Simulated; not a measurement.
# The cost of calculations on GeH4Br

GeH4Br (SMILES [Br-].[GeH4]) has 6 atoms, and is taken here with a charge of −1 and with spin multiplicity 1. A run at the CCSD(T)/def2-TZVPPD level (179 basis functions) took 24 s, on 4 threads of an Intel Xeon Platinum 8375C (Ice Lake). Every run below took under a minute.

Neighbour distances: Ge–H 1.54 to 1.55 Å. No bond of normal length joins Br and GeH4, which come within 2.56 Å. Single points, run with an electronic-structure code. Hardware for each run: 4 threads of an Intel Xeon Platinum 8375C (Ice Lake).

| Method | Basis | Energy (hartree) | Correlation energy (hartree) | HOMO–LUMO gap (eV) | Wall time | Notes |
| --- | --- | --- | --- | --- | --- | --- |
| PBE-D4 | def2-TZVPPD (179 functions) | −4652.91933 | – | – | 0.85 s |  |
| revPBE-D4 | def2-TZVPPD (179 functions) | −4653.25744 | – | – | 0.80 s |  |
| B97M-V | def2-TZVPPD (179 functions) | −4652.78406 | – | – | 3.0 s |  |
| r²SCAN-D4 | def2-TZVPPD (179 functions) | −4653.60442 | – | – | 1.6 s |  |
| HF | STO-3G (40 functions) | −4598.60948 | – | – | 0.15 s |  |
| B3LYP-D4 | def2-TZVPPD (179 functions) | −4653.72419 | – | – | 1.4 s |  |
| HSE06-D4 | def2-TZVPPD (179 functions) | −4653.07156 | – | – | 1.6 s |  |
| PBE0-D4 | def2-TZVPPD (179 functions) | −4653.06772 | – | 4.83 | 1.4 s |  |
| B2PLYP | def2-TZVPPD (179 functions) | −4652.87424 | – | – | 2.4 s | 18 frozen orbitals |
| MP2 | def2-QZVPPD (325 functions) | −4651.41064 | −1.15441 | – | 7.0 s | 18 frozen orbitals |
| CCSD(T) | def2-TZVPPD (179 functions) | −4650.78127 | −0.61574 | – | 24 s | 18 frozen orbitals |

On like hardware and at like settings, PBE0-D4/def2-TZVPPD took about 0.46 times as long as B97M-V/def2-TZVPPD, B2PLYP/def2-TZVPPD about 0.80 times and CCSD(T)/def2-TZVPPD about 8.1 times. A ratio under one can come from fewer iterations or a quieter host. No ratio to B97M-V/def2-TZVPPD is drawn for MP2/def2-QZVPPD, since the runs differ in settings.

The CCSD(T)/def2-TZVPPD run was launched with `dft run in.yaml --threads 4 --pin off --events-out ev --progress --plain --max-ram 9574MiB`.

Times are wall-clock times, each measured once on a shared host, where other jobs can slow it. The times of the program are those of a development build of December 2026. Unless noted, its times include a search for a lower state from other starts. The results hold for the settings shown, and need not be converged.
